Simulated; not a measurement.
Timings for Sr8O8: PBE and PBE0

Sr8O8 has 16 atoms, and is taken here with a charge of −1 and with spin multiplicity 2. A run at the PBE0-D4/def2-SVP level (296 basis functions) finished in 2.4 min, on 4 threads of an Arm Neoverse V1.

Neighbour distances: Sr–Sr 3.39 to 4.82 Å, Sr–O 2.29 to 2.45 Å. Single points, run with an electronic-structure code. Settings: def2-SVP (296 functions); unrestricted; no search from other starts; core potential. Each run used 4 threads of an Arm Neoverse V1.

Method   Energy (hartree)  Wall time  Notes
PBE-D4   −847.40062        66 s       started from an earlier run
PBE0-D4  −847.27074        2.4 min

No cost ratio is given, since the runs differ in settings. The highest filled level lies above zero in at least one run, where the extra charge is then held only by the finite basis.

The PBE0-D4 run was launched with:
    dft run in.yaml --threads 4 --pin off --events-out ev --progress --plain --max-ram 6963MiB

Each time is the wall time of a single run on a host shared with other jobs, which makes it rough. The times of the program are those of a development build of December 2026. Results belong to these settings; their convergence is not shown here.
